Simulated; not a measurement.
BSiNH: results and run times by method

BSiNH has 4 atoms, and is taken here as neutral and with spin multiplicity 6, which need not be its ground state. A run at the CCSD(T)/def2-QZVPP level (214 basis functions) took 2.7 min, on 4 threads of an Intel Xeon Platinum 8488C (Sapphire Rapids).

Neighbour distances: Si–N 1.78 Å, B–Si 2.06 Å, B–N 1.34 Å, B–H 1.18 Å. Single points, run with an electronic-structure code.

Method           Basis                       Energy (hartree)  Correlation energy (hartree)  Wall time  Hardware                                                Notes
PBE              cc-pVDZ (51 functions)      −369.06339        –                             7.0 s      1 thread, Arm Neoverse V2                               unrestricted
r²SCAN           cc-pVDZ (51 functions)      −369.25433        –                             7.0 s      1 thread, Arm Neoverse V2                               unrestricted
HF               cc-pVDZ (51 functions)      −368.34476        –                             1.3 s      1 thread, Arm Neoverse V2                               unrestricted
B3LYP            cc-pVDZ (51 functions)      −369.32917        –                             2.0 s      1 thread, Arm Neoverse V2                               unrestricted
PBE0             cc-pVDZ (51 functions)      −369.10050        –                             2.1 s      1 thread, Arm Neoverse V2                               unrestricted
ωB97M-V          cc-pVDZ (51 functions)      −369.25361        –                             9.0 s      1 thread, Arm Neoverse V2                               unrestricted
B2PLYP           cc-pVDZ (51 functions)      −369.09991        –                             2.4 s      1 thread, Arm Neoverse V2                               7 frozen orbitals; unrestricted
MP2              cc-pVDZ (51 functions)      −368.57654        −0.23178                      1.4 s      1 thread, Arm Neoverse V2                               7 frozen orbitals; unrestricted
RPA@PBE          cc-pVDZ (51 functions)      −368.75808        −0.43932                      11 s       1 thread, Arm Neoverse V2                               7 frozen orbitals; unrestricted
MRCISD+Q(13,11)  cc-pVDZ (51 functions)      −368.61867        –                             25 s       1 thread, Arm Neoverse V2                               frozen core; restricted open-shell
CCSD(T)          cc-pVDZ (51 functions)      −368.62131        −0.27655                      11 s       1 thread, Arm Neoverse V2                               7 frozen orbitals; unrestricted
CCSD(T)          def2-TZVPP (118 functions)  −368.72435        −0.34102                      27 s       1 × NVIDIA H100 + 2 threads, AMD EPYC 7R13 (Zen 3)      7 frozen orbitals; unrestricted
CCSD(T)          def2-QZVPP (214 functions)  −368.75799        −0.36171                      2.7 min    4 threads, Intel Xeon Platinum 8488C (Sapphire Rapids)  7 frozen orbitals; unrestricted
BCCD(T)          cc-pVDZ (51 functions)      −368.62132        −0.27656                      11 s       1 thread, Arm Neoverse V2                               7 frozen orbitals; unrestricted
CCSDT            STO-3G (20 functions)       −364.04279        −0.09625                      0.96 s     1 thread, Arm Neoverse V2                               7 frozen orbitals; unrestricted
CCSDT(Q)         cc-pVDZ (51 functions)      −368.62369        −0.27892                      67 s       1 thread, Arm Neoverse V2                               7 frozen orbitals; unrestricted

No ratio to PBE/cc-pVDZ is drawn for the higher levels, because of different hardware or settings or searches for a lower state. CCSDT(Q)/cc-pVDZ lies 2.38 millihartree below CCSD(T)/cc-pVDZ.

The CCSD(T)/def2-QZVPP run was launched with:
    dft run in.yaml --threads 4 --pin off --events-out ev --progress --plain --max-ram 9574MiB

Each time is the wall time of a single run on a shared host, where other jobs can slow it. Other jobs may have used the GPU too. The times of the program are those of a development build of December 2026. Unless noted, its times include a search for a lower state from other starts. The results hold for the settings shown, and need not be converged.
